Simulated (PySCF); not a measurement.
# C7H5NOS: results and run times by method

C7H5NOS (SMILES O=Cc1csc2cc[nH]c12) has 15 atoms, and is taken here as neutral and with spin multiplicity 1. An NMR calculation at the PBE0/pcSseg-1 level (202 basis functions) needed 41 s in PySCF, on 1 thread of an Intel Xeon Platinum 8488C (Sapphire Rapids).

Neighbour distances include: C–S 1.72 to 1.73 Å, C–O 1.21 Å, C–N 1.36 to 1.37 Å, C–C 1.38 to 1.46 Å. TDDFT calculation with polarisability, run with PySCF 2.14.0 (with in-house routines). Settings: def2-SVPD (250 functions); density fitting; continuum solvent, chloroform. ωB97X-D (6 singlets) took 59 s on 1 thread of an Intel Xeon Platinum 8488C (Sapphire Rapids). Result: lowest singlet excitation 4.11 eV, HOMO–LUMO gap 7.82 eV.

The geometry is the same as above. NMR calculation with field gradients and a triplet excitation, run with PySCF 2.14.0 (with in-house routines). Settings: pcSseg-1 (202 functions); density fitting; continuum solvent, chloroform. PBE0 took 41 s on 1 thread of an Intel Xeon Platinum 8488C (Sapphire Rapids). Result: mean C shielding 46.2 ppm, mean H shielding 23.03 ppm, HOMO–LUMO gap 4.51 eV.

Each time is the wall time of a single run on a host shared with other jobs, which makes it rough. Results belong to these settings; their convergence is not shown here.
